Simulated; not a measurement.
Timings for C7H5N: PBE, CCSD(T) and more

C7H5N has 13 atoms, and is taken here with a charge of +1 and with spin multiplicity 2. A run at the CCSD(T)/def2-TZVPP level (318 basis functions) finished in 46 s, on one NVIDIA H100 GPU and 2 threads of an AMD EPYC 7R13 (Zen 3).

Neighbour distances: C–N 1.15 Å, C–C 1.38 to 1.43 Å, C–H 1.08 Å. Single points, run with an electronic-structure code. Settings: unrestricted. Each run used one NVIDIA H100 GPU and 2 threads of an AMD EPYC 7R13 (Zen 3).

Method     Basis                       Energy (hartree)  Correlation energy (hartree)  Wall time  Notes
PBE-D4     def2-TZVPP (318 functions)  −323.85896        –                             15 s
r²SCAN-D4  def2-TZVPP (318 functions)  −324.07298        –                             14 s
B3LYP-D4   def2-TZVPP (318 functions)  −324.28220        –                             13 s
PBE0-D4    def2-TZVPP (318 functions)  −323.87396        –                             14 s
ωB97M-V    def2-TZVPP (318 functions)  −324.13475        –                             9.0 s
B2PLYP     def2-TZVPP (318 functions)  −323.98024        –                             6.5 s      8 frozen orbitals
MP2        def2-QZVPP (606 functions)  −323.51871        −1.26557                      27 s       8 frozen orbitals
CCSD(T)    def2-TZVPP (318 functions)  −323.54449        −1.30430                      46 s       8 frozen orbitals

No ratio to PBE-D4/def2-TZVPP is drawn for the higher levels, because of different settings or searches for a lower state. ⟨S²⟩ of the unrestricted determinant reaches 1.03, against 0.75 for a pure spin state.

The CCSD(T)/def2-TZVPP run was launched with:
    dft run in.yaml --threads 2 --pin off --events-out ev --progress --plain --max-ram 22528MiB --backend cuda --devices 0, --max-vram 18GiB

Times are wall-clock times, each measured once on a shared host, where other jobs can slow it. Other jobs may have used the GPU too. The times of the program are those of a development build of December 2026. Unless noted, its times include a search for a lower state from other starts. Results belong to these settings; their convergence is not shown here.
